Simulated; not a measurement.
# InSiH3ClF at 2 levels of theory: results, times and hardware

InSiH3ClF has 7 atoms, and is taken here as neutral and with spin multiplicity 1. A run at the r²SCAN-D4/def2-SVP level (91 basis functions) took 2.1 s, on 1 thread of an Intel Xeon at 2.7 GHz. Every run below took under ten seconds.

Neighbour distances include: In–Cl 2.64 Å, In–Si 2.76 Å, Si–Cl 2.42 Å, Si–F 1.70 Å. No bond of normal length joins InSiHClF, H and H, which come within 0.81 Å. Single points, computed with an electronic-structure code. Hardware for each run: 1 thread of an Intel Xeon at 2.7 GHz.

| Method | Basis | Energy (hartree) | HOMO–LUMO gap (eV) | Wall time | Notes |
| --- | --- | --- | --- | --- | --- |
| r²SCAN-D4 | def2-SVP (91 functions) | −1041.18686 | 3.40 | 2.1 s | no search from other starts; core potential |
| HF | STO-3G (53 functions) | −6522.81666 | – | 1.2 s |  |

No cost ratio is given, since the runs differ in settings.

The r²SCAN-D4/def2-SVP run was launched with `dft run input.yaml --threads 1 --pin off --max-ram 2610MiB --events-out events.jsonl --progress --plain --runs-dir runs`.

Times are wall-clock times, each measured once on a shared host, where other jobs can slow it. The times of the program are those of a development build of December 2026. Unless noted, its times include a search for a lower state from other starts. The results hold for the settings shown, and need not be converged.
